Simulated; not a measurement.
# Timings for Si11PN16: PBE, HSE06 and more

The system is a supercell of composition Si11PN16. A run at the HSE06 level (28 atoms, 1×1×1 shifted k mesh) needed 11 s, on 8 threads of an Intel Xeon 6975P-C (Granite Rapids), building on an earlier run. Every run below took under a minute.

Cell: 28 atoms, edges of 7.663, 7.663 and 5.852 Å, angles of 90°, 90° and 120°, 10.63 Å³ per atom. Single points with forces, run with an electronic-structure code. Settings: a 1×1×1 shifted k mesh; spin-polarised; total moment held. Each run used 8 threads of an Intel Xeon 6975P-C (Granite Rapids).
- LDA (plane waves to 420 eV with PAW (an earlier set)): 1.3 s; gap 0.51 eV, largest force 0.233 eV/Å, net moment 1.00 μB
- PBE (plane waves to 550 eV with PAW (an earlier set)): 1.8 s; gap 0.75 eV, largest force 0.009 eV/Å, net moment 1.00 μB
- r²SCAN (plane waves to 500 eV with PAW (an earlier set)): 3.0 s; gap 1.35 eV, largest force 0.451 eV/Å, net moment 1.00 μB
- HSE06 (plane waves to 420 eV with PAW (an earlier set); started from an earlier run; also populations, field gradients and analysis of states): 11 s; gap 2.01 eV, largest force 0.423 eV/Å, net moment 1.00 μB

No ratio to PBE is drawn for r²SCAN or HSE06, since the runs differ in settings. From LDA to HSE06 the gap goes from 0.51 to 2.01 eV.

The HSE06 run was launched with `dft run input.yaml --threads 8 --pin off --max-ram 18841MiB --backend cpu --events-out ev --progress --plain --runs-dir out`.

Each time is the wall time of a single run on a host shared with other jobs, which makes it rough. The program was a development build of December 2026, and later builds may differ in speed. With spin, its times can include a search for a lower state. Gaps lie between the cell's highest filled and lowest empty level on the k mesh. The 1×1×1 mesh is coarse, and a denser one would cost more. The results hold for the settings shown, and need not be converged.
